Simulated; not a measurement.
The cost of calculations on Gd2IrRh

The system is a crystal of composition Gd2IrRh. A relaxation of cell and atoms at the r²SCAN level (4 atoms, 12×12×12 k mesh) finished in 7.6 min, on 1 thread of an Arm Neoverse V2. Every run below took under ten minutes.

Starting cell: 4 atoms, space group Fm-3m, edges of 4.879 Å, angles of 60°, 20.53 Å³ per atom. Relaxations of cell and atoms, computed with an electronic-structure code. Further output: populations. Settings: a 12×12×12 k mesh; spin-polarised.

Method  Basis        Relaxed volume (Å³/atom)  Gap (eV)  Net moment (μB)  Wall time  Hardware
PBE     PAW, 420 eV  20.73                     none      13.99            3.5 min    1 thread, Intel Xeon Platinum 8259CL (Cascade Lake)
r²SCAN  PAW, 500 eV  20.48                     none      13.88            7.6 min    1 thread, Arm Neoverse V2

No cost ratio is given, since the runs differ in hardware and settings.

The r²SCAN run was launched with:
    dft run input.yaml --threads 1 --pin off --max-ram 2560MiB --backend cpu --events-out ev --progress --plain --runs-dir out

Times are wall-clock times, each measured once on a host shared with other jobs, which makes it rough. The times of the program are those of a development build of December 2026. With spin, its times can include a search for a lower state. Some runs may not have reached the lowest state. The results hold for the settings shown, and need not be converged.
